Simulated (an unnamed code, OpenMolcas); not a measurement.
# GeHF3: results and run times by method

GeHF3 has 5 atoms, and is taken here with a charge of −1 and with spin multiplicity 2. A run at the CCSD(T)/aug-cc-pVDZ level (114 basis functions) needed 8.1 min in the unnamed code, on 1 thread of an Arm Neoverse V1.

Neighbour distances: Ge–F 1.71 Å, Ge–H 1.52 Å. Single points, computed with the unnamed code. Settings: aug-cc-pVDZ (114 functions); unrestricted. Hardware for each run: 1 thread of an Arm Neoverse V1.

| Method | Energy (hartree) | Correlation energy (hartree) | Wall time | Notes |
| --- | --- | --- | --- | --- |
| PBE | −2376.63548 | – | 70 s |  |
| revPBE | −2376.96536 | – | 68 s |  |
| r²SCAN | −2377.09711 | – | 1.9 min |  |
| HF | −2374.35335 | – | 48 s |  |
| B3LYP | −2377.27573 | – | 2.1 min |  |
| PBE0 | −2376.68268 | – | 85 s |  |
| ωB97M-V | −2377.03859 | – | 7.1 min |  |
| B2PLYP | −2376.62590 | – | 95 s | 12 frozen orbitals |
| MP2 | −2375.09727 | −0.74392 | 47 s | 12 frozen orbitals |
| RPA@PBE | −2375.40901 | −1.13618 | 86 s | 12 frozen orbitals |
| CCSD(T) | −2375.12574 | −0.77240 | 8.1 min | 12 frozen orbitals |

No ratio to PBE is drawn for the higher levels, because of different settings or searches for a lower state. The highest filled level lies above zero in at least one run, where the extra charge is then held only by the finite basis. MP2 gives 96 % of the correlation energy of CCSD(T).

The geometry is the same as above. Single points, computed with OpenMolcas 26.06. Settings: aug-cc-pVDZ (114 functions); unrestricted. Hardware for each run: 1 thread of an Intel Xeon 6975P-C (Granite Rapids).

| Method | Energy (hartree) |
| --- | --- |
| PBE | −2376.63548 |
| r²SCAN | −2377.09701 |
| HF | −2374.35335 |
| B3LYP | −2377.27573 |

The highest filled level lies above zero in at least one run, where the extra charge is then held only by the finite basis.

The CCSD(T) run was launched with `dft run input.yaml --threads 1 --pin off --max-ram 3480MiB --events-out events.jsonl --progress --plain --runs-dir runs`.

Each time is the wall time of a single run on a host shared with other jobs, which makes it rough. The times of the unnamed code are those of a development build of December 2026. Unless noted, its times include a search for a lower state from other starts. The results hold for the settings shown, and need not be converged.
